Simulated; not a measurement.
# Timings for CH5AsSe: B3LYP and B2PLYP

CH5AsSe has 8 atoms, and is taken here with a charge of +1 and with spin multiplicity 2. A run at the B2PLYP/def2-mTZVP level (106 basis functions) needed 3.2 s, on 4 threads of an Intel Xeon Platinum 8488C (Sapphire Rapids).

Neighbour distances: As–Se 2.37 Å, C–Se 1.95 Å, As–H 1.52 Å, C–H 1.09 Å. Single point, computed with an electronic-structure code. Settings: def2-mTZVP (106 functions); unrestricted. B2PLYP (19 frozen orbitals) took 3.2 s on 4 threads of an Intel Xeon Platinum 8488C (Sapphire Rapids). Result: energy −4677.39763 hartree.

Another geometry was used too. Neighbour distances: As–Se 2.30 Å, C–Se 1.92 Å, As–H 1.66 to 1.69 Å, C–H 0.99 to 1.22 Å. The geometry need not be a minimum. Single point with forces, computed with an electronic-structure code. Settings: cc-pVDZ (93 functions); unrestricted. B3LYP took 2.9 s on 4 threads of an Intel Xeon Platinum 8488C (Sapphire Rapids). Result: energy −4678.22636 hartree.

The B2PLYP/def2-mTZVP run was launched with `dft run in.yaml --threads 4 --pin off --events-out ev --progress --plain --max-ram 10444MiB`.

Each time is the wall time of a single run on a shared host, where other jobs can slow it. The program was a development build of December 2026, and later builds may differ in speed. Unless noted, its times include a search for a lower state from other starts. The results hold for the settings shown, and need not be converged.
